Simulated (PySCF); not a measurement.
What PW91 and PBE0 cost for C4H5NOS

C4H5NOS (SMILES N#CCC(=O)CS) has 12 atoms, and is taken here as neutral and with spin multiplicity 1. An NMR calculation at the PBE0/pcSseg-1 level (151 basis functions) finished in 14 s in PySCF, on 1 thread of an Arm Neoverse V1. Every run below took under a minute.

Neighbour distances include: C–S 1.82 Å, C–O 1.20 Å, C–N 1.14 Å, C–C 1.44 to 1.53 Å. NMR calculations, run with PySCF 2.14.0 (with in-house routines). Settings: pcSseg-1 (151 functions); density fitting. Each one ran with 1 thread of an Arm Neoverse V1.

Method  Mean C shielding (ppm)  Mean H shielding (ppm)  HOMO–LUMO gap (eV)  Wall time  Notes
PW91    81.6                    27.61                   3.43                13 s       continuum solvent, acetonitrile
PBE0    88.9                    28.07                   5.53                14 s

No ratio is drawn from the two times, since the runs differ in settings.

Each time is the wall time of a single run on a shared host, where other jobs can slow it. Results belong to these settings; their convergence is not shown here.
